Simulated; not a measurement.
# The cost of calculations on Ge3Bi2

The system is a crystal of composition Ge3Bi2. A run at the r²SCAN level (10 atoms, 12×12×2 k mesh) finished in 3.2 min, on 1 thread of an Arm Neoverse N1. Every run below took under five minutes.

Cell: 10 atoms, space group P6_3/mmc, edges of 3.906, 3.906 and 19.848 Å, angles of 90°, 90° and 120°, 26.23 Å³ per atom. Single points with forces and stress, computed with an electronic-structure code. Settings: no spin polarisation. Each run used 1 thread of an Arm Neoverse N1.
- PBE (plane waves to 420 eV with PAW; 6×6×1 mesh): 15 s; no gap, pressure 0.4 GPa, largest force 0.174 eV/Å
- r²SCAN (plane waves to 500 eV with PAW; 12×12×2 mesh): 3.2 min; no gap, pressure −1.5 GPa, largest force 0.258 eV/Å

No cost ratio is given, since the runs differ in settings.

The r²SCAN run was launched with `dft run input.yaml --threads 1 --pin off --max-ram 2560MiB --backend cpu --events-out ev --progress --plain --runs-dir out`.

Times are wall-clock times, each measured once on a shared host, where other jobs can slow it. The program was a development build of December 2026, and later builds may differ in speed. Results belong to these settings; their convergence is not shown here.
